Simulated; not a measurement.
# Timings for C2H8N2Sn: HF and r²SCAN

C2H8N2Sn (SMILES C[N]([SnH])CN) has 13 atoms, and is taken here as neutral and with spin multiplicity 1. A run at the r²SCAN-D4/def2-SVP level (122 basis functions) finished in 3.6 s, on 2 threads of an Arm Neoverse V1. Every run below took under ten seconds.

Neighbour distances include: Sn–N 2.05 Å, C–N 1.44 to 1.45 Å, Sn–H 1.84 Å, N–H 1.01 Å. Single points, computed with an electronic-structure code. Each one ran with 2 threads of an Arm Neoverse V1.

| Method | Basis | Energy (hartree) | HOMO–LUMO gap (eV) | Wall time | Notes |
| --- | --- | --- | --- | --- | --- |
| r²SCAN-D4 | def2-SVP (122 functions) | −404.62716 | 2.53 | 3.6 s | no search from other starts; core potential |
| HF | STO-3G (55 functions) | −6150.19632 | – | 0.62 s |  |

No ratio is drawn from the two times, since the runs differ in settings.

The r²SCAN-D4/def2-SVP run was launched with `dft run input.yaml --threads 2 --pin off --max-ram 5220MiB --events-out events.jsonl --progress --plain --runs-dir runs`.

Times are wall-clock times, each measured once on a shared host, where other jobs can slow it. The program was a development build of December 2026, and later builds may differ in speed. Unless noted, its times include a search for a lower state from other starts. The results hold for the settings shown, and need not be converged.
